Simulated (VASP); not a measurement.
# Timings for Rb3Tl: LDA, r²SCAN and more

The system is a crystal of composition Rb3Tl. A run at the r²SCAN level (4 atoms, 5×5×5 k mesh) finished in 4.8 min in VASP, with 1 MPI rank on an Intel Xeon Platinum 8375C (Ice Lake). Every run below took under five minutes.

Cell: 4 atoms, space group Fm-3m, edges of 6.947 Å, angles of 60°, 59.27 Å³ per atom. Single points, run with VASP 6.6.1. Settings: a 5×5×5 k mesh; no spin polarisation.

| Method | Basis | Gap (eV) | Pressure (GPa) | Wall time | Hardware | Notes |
| --- | --- | --- | --- | --- | --- | --- |
| LDA | PAW (Rb_sv, Tl_d), 500 eV | none | −0.9 | 64 s | 1 MPI rank, AMD EPYC 7R13 (Zen 3) |  |
| PBEsol | PAW (Rb_sv, Tl_d), 500 eV | none | −0.3 | 77 s | 1 MPI rank, AMD EPYC 7R13 (Zen 3) | also fields on a grid |
| r²SCAN | PAW (Rb_sv, Tl_d), 520 eV | none | −0.2 | 4.8 min | 1 MPI rank, Intel Xeon Platinum 8375C (Ice Lake) |  |

No ratio to LDA is drawn for r²SCAN, since the runs differ in hardware and settings. The time of r²SCAN includes a first step with PBE, which took 42 s.

Each step of the r²SCAN run was launched with `mpirun -np 1 vasp_std > vasp.out`.

Each time is the wall time of a single run on a host shared with other jobs, which makes it rough. Results belong to these settings; their convergence is not shown here.
